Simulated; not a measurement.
# The cost of calculations on C5H12GeO3

C5H12GeO3 has 21 atoms, and is taken here with a charge of −1 and with spin multiplicity 2. A run at the PBE0-D4/def2-TZVP level (368 basis functions) needed 36 s, on 4 threads of an Arm Neoverse V1. Every run below took under a minute.

Neighbour distances include: Ge–O 1.76 to 1.78 Å, Ge–C 1.92 Å, C–O 1.40 to 1.41 Å, C–C 1.34 Å. Single points, run with an electronic-structure code. Settings: def2-TZVP (368 functions); unrestricted; no search from other starts. Each one ran with 4 threads of an Arm Neoverse V1.
- PBE-D4 (started from an earlier run): 15 s; energy −2499.76884 hartree
- revPBE-D4 (started from an earlier run): 15 s; energy −2500.33254 hartree
- PBE0-D4: 36 s; energy −2499.84593 hartree

No ratio to PBE-D4 is drawn for PBE0-D4, since the runs differ in settings. The highest filled level lies above zero in at least one run, where the extra charge is then held only by the finite basis.

The PBE0-D4 run was launched with `dft run in.yaml --threads 4 --pin off --events-out ev --progress --plain --max-ram 6963MiB`.

Times are wall-clock times, each measured once on a host shared with other jobs, which makes it rough. The program was a development build of December 2026, and later builds may differ in speed. Results belong to these settings; their convergence is not shown here.
